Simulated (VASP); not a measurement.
# The cost of calculations on CaMg6Cd

The system is a crystal of composition CaMg6Cd. A run at the r²SCAN level (8 atoms, 4×4×4 k mesh) needed 8.9 min in VASP, with 1 MPI rank on an Intel Xeon. Every run below took under ten minutes.

Cell: 8 atoms, space group Amm2, edges of 5.202, 6.612 and 6.612 Å, angles of 60.2°, 90° and 90°, 24.66 Å³ per atom. Single points with forces and stress, run with VASP 6.6.1. Settings: no spin polarisation.

| Method | Basis | k mesh | Gap (eV) | Pressure (GPa) | Largest force (eV/Å) | Wall time | Hardware |
| --- | --- | --- | --- | --- | --- | --- | --- |
| LDA | PAW (Ca_sv, Cd, Mg), 600 eV | 5×4×4 | none | −2.8 | 0.132 | 3.0 min | 1 MPI rank, Intel Xeon (Emerald Rapids) |
| r²SCAN | PAW (Ca_sv, Cd, Mg), 660 eV | 4×4×4 | none | −0.8 | 0.155 | 8.9 min | 1 MPI rank, Intel Xeon |

No cost ratio is given, since the runs differ in hardware and settings. The time of r²SCAN includes a first step with PBE, which took 3.0 min.

Each step of the r²SCAN run was launched with `mpirun -np 1 vasp_std > vasp.out`.

Each time is the wall time of a single run on a host shared with other jobs, which makes it rough. The results hold for the settings shown, and need not be converged.
